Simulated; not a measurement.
# What HF and r²SCAN cost for C4H7BN2

C4H7BN2 (SMILES Bc1ccnn1C) has 14 atoms, and is taken here as neutral and with spin multiplicity 1. A run at the r²SCAN-D4/def2-SVP level (133 basis functions) took 3.3 s, on 2 threads of an Arm Neoverse V2. Every run below took under ten seconds.

Neighbour distances include: N–N 1.32 Å, C–N 1.33 to 1.43 Å, C–C 1.39 to 1.40 Å, B–C 1.52 Å. Single points, computed with an electronic-structure code. Hardware for each run: 2 threads of an Arm Neoverse V2.

| Method | Basis | Energy (hartree) | HOMO–LUMO gap (eV) | Wall time | Notes |
| --- | --- | --- | --- | --- | --- |
| r²SCAN-D4 | def2-SVP (133 functions) | −290.57228 | 3.96 | 3.3 s | no search from other starts |
| HF | STO-3G (42 functions) | −285.51453 | – | 0.24 s |  |

No cost ratio is given, since the runs differ in settings.

The r²SCAN-D4/def2-SVP run was launched with `dft run input.yaml --threads 2 --pin off --max-ram 5220MiB --events-out events.jsonl --progress --plain --runs-dir runs`.

Times are wall-clock times, each measured once on a shared host, where other jobs can slow it. The program was a development build of December 2026, and later builds may differ in speed. Unless noted, its times include a search for a lower state from other starts. The results hold for the settings shown, and need not be converged.
